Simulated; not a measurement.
# Timings for CHNaSiTe: HF and r²SCAN

CHNaSiTe has 5 atoms, and is taken here as neutral and with spin multiplicity 1. A run at the r²SCAN-D4/def2-SVP level (78 basis functions) took 4.8 s, on 1 thread of an Arm Neoverse V1. Every run below took under ten seconds.

Neighbour distances include: Si–Te 2.51 Å, Na–Te 3.01 Å, C–Te 2.05 Å, Na–Si 2.90 Å. Single points, run with an electronic-structure code. Hardware for each run: 1 thread of an Arm Neoverse V1.
- r²SCAN-D4 (def2-SVP, 78 functions; no search from other starts; core potential): 4.8 s; energy −758.14779 hartree
- HF (STO-3G, 51 functions): 0.97 s; energy −7030.28390 hartree

No cost ratio is given, since the runs differ in settings.

The r²SCAN-D4/def2-SVP run was launched with `dft run input.yaml --threads 1 --pin off --max-ram 2610MiB --events-out events.jsonl --progress --plain --runs-dir runs`.

Times are wall-clock times, each measured once on a host shared with other jobs, which makes it rough. The times of the program are those of a development build of December 2026. Unless noted, its times include a search for a lower state from other starts. The results hold for the settings shown, and need not be converged.
